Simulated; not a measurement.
# SrY2S4 at 2 levels of theory: results, times and hardware

The system is a crystal of composition SrY2S4. A relaxation of cell and atoms at the r²SCAN+rVV10 level (7 atoms, 6×6×6 k mesh) took 54 s, on 4 threads of an Arm Neoverse V2. Every run below took under a minute.

Starting cell: 7 atoms, space group I422, edges of 6.162 Å, angles of 108.3°, 108.3° and 111.8°, 25.70 Å³ per atom. Relaxation of cell and atoms, computed with an electronic-structure code. Settings: plane waves to 500 eV with PAW; a 6×6×6 k mesh; no spin polarisation. r²SCAN+rVV10 took 54 s on 4 threads of an Arm Neoverse V2. Result: relaxed volume 26.54 Å³/atom, gap 2.04 eV.

Starting cell: 7 atoms, space group P1, edges of 6.196, 6.186 and 6.100 Å, angles of 108.2°, 108° and 113.1°, 25.39 Å³ per atom. Relaxation of cell and atoms, run with an electronic-structure code. Settings: plane waves to 420 eV with PAW; a 4×4×4 k mesh; no spin polarisation. PBEsol took 44 s on 4 threads of an Intel Xeon Platinum 8488C (Sapphire Rapids). Result: relaxed volume 25.35 Å³/atom, gap 0.69 eV.

The r²SCAN+rVV10 run was launched with `dft run input.yaml --threads 4 --pin off --max-ram 4608MiB --backend cpu --events-out ev --progress --plain --runs-dir out`.

Each time is the wall time of a single run on a shared host, where other jobs can slow it. The times of the program are those of a development build of December 2026. Gaps are read on the k mesh, which can miss the band edges. The results hold for the settings shown, and need not be converged.
